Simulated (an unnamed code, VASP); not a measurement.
# The cost of calculations on AgTlI2

The system is a crystal of composition AgTlI2. A relaxation of cell and atoms at the r²SCAN+rVV10 level (8 atoms, 6×6×6 k mesh) took 1.7 min in the unnamed code, on 4 threads of an Arm Neoverse V2.

Starting cell: 8 atoms, space group I4_1/amd, edges of 7.749 Å, angles of 128.8°, 128.8° and 75.3°, 34.37 Å³ per atom. Relaxation of cell and atoms, run with the unnamed code. Settings: plane waves to 500 eV with PAW; a 6×6×6 k mesh; no spin polarisation. r²SCAN+rVV10 took 1.7 min on 4 threads of an Arm Neoverse V2. Result: relaxed volume 35.36 Å³/atom, gap 2.08 eV.

The cell is the same as at the start above. Single point with forces, stress and fields on a grid, computed with VASP 6.6.1. Settings: plane waves to 500 eV with PAW (Ag, I, Tl_d); a 4×4×4 k mesh; no spin polarisation; PBEsol. Result: gap 1.65 eV, pressure 0.0 GPa.

The r²SCAN+rVV10 run was launched with `dft run input.yaml --threads 4 --pin off --max-ram 4608MiB --backend cpu --events-out ev --progress --plain --runs-dir out`.

Times are wall-clock times, each measured once on a host shared with other jobs, which makes it rough. The times of the unnamed code are those of a development build of December 2026. Gaps are read on the k mesh, which can miss the band edges. The results hold for the settings shown, and need not be converged.
